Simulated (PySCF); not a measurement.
# C7H10NP: results and run times by method

C7H10NP (SMILES CC#CP(C)CCC#N) has 19 atoms, and is taken here as neutral and with spin multiplicity 1. An NMR calculation at the PBE0/pcSseg-1 level (210 basis functions) needed 43 s in PySCF, on 1 thread of an Arm Neoverse V2. Every run below took under a minute.

Neighbour distances: C–P 1.77 to 1.86 Å, C–N 1.16 Å, C–C 1.22 to 1.53 Å, C–H 1.10 Å. NMR calculations, computed with PySCF 2.14.0 (with in-house routines). Settings: pcSseg-1 (210 functions); density fitting. Each run used 1 thread of an Arm Neoverse V2.
- PBE0 (continuum solvent, chloroform; also field gradients): 43 s; mean C shielding 128.6 ppm, mean H shielding 29.38 ppm, HOMO–LUMO gap 6.61 eV
- ωB97X-D: 50 s; mean C shielding 129.1 ppm, mean H shielding 29.69 ppm, HOMO–LUMO gap 10.12 eV

No ratio is drawn from the two times, since the runs differ in settings.

Times are wall-clock times, each measured once on a shared host, where other jobs can slow it. The results hold for the settings shown, and need not be converged.
